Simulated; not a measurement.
C5H8FNO at 3 levels of theory: results, times and hardware

C5H8FNO (SMILES CC(F)=C(O)C=CN) has 16 atoms, and is taken here as neutral and with spin multiplicity 1. A run at the CCSD(T)/def2-SVP level (152 basis functions) needed 2.2 min, on 2 threads of an Arm Neoverse V1. Every run below took under five minutes.

Neighbour distances include: C–F 1.37 Å, C–O 1.37 Å, C–N 1.36 Å, C–C 1.35 to 1.48 Å. Single points, run with an electronic-structure code. Each one ran with 2 threads of an Arm Neoverse V1.

Method   Basis                       Energy (hartree)  Correlation energy (hartree)  Wall time  Notes
MP2      def2-TZVPP (360 functions)  −424.38914        −1.51049                      28 s       8 frozen orbitals
CCSD(T)  def2-SVP (152 functions)    −423.68717        −1.30365                      2.2 min    8 frozen orbitals

No cost ratio is given, since the runs differ in settings.

Another geometry was used too. Neighbour distances include: C–F 1.36 Å, C–O 1.38 Å, C–N 1.38 Å, C–C 1.34 to 1.49 Å. Single point, run with an electronic-structure code. Settings: def2-SVP (152 functions); no search from other starts. r²SCAN-D4 took 4.8 s on 2 threads of an Arm Neoverse V1. Result: energy −424.58610 hartree, HOMO–LUMO gap 3.74 eV.

The CCSD(T)/def2-SVP run was launched with:
    dft run input.yaml --threads 2 --pin off --max-ram 5220MiB --events-out events.jsonl --progress --plain --runs-dir runs

Each time is the wall time of a single run on a shared host, where other jobs can slow it. The program was a development build of December 2026, and later builds may differ in speed. Unless noted, its times include a search for a lower state from other starts. Results belong to these settings; their convergence is not shown here.
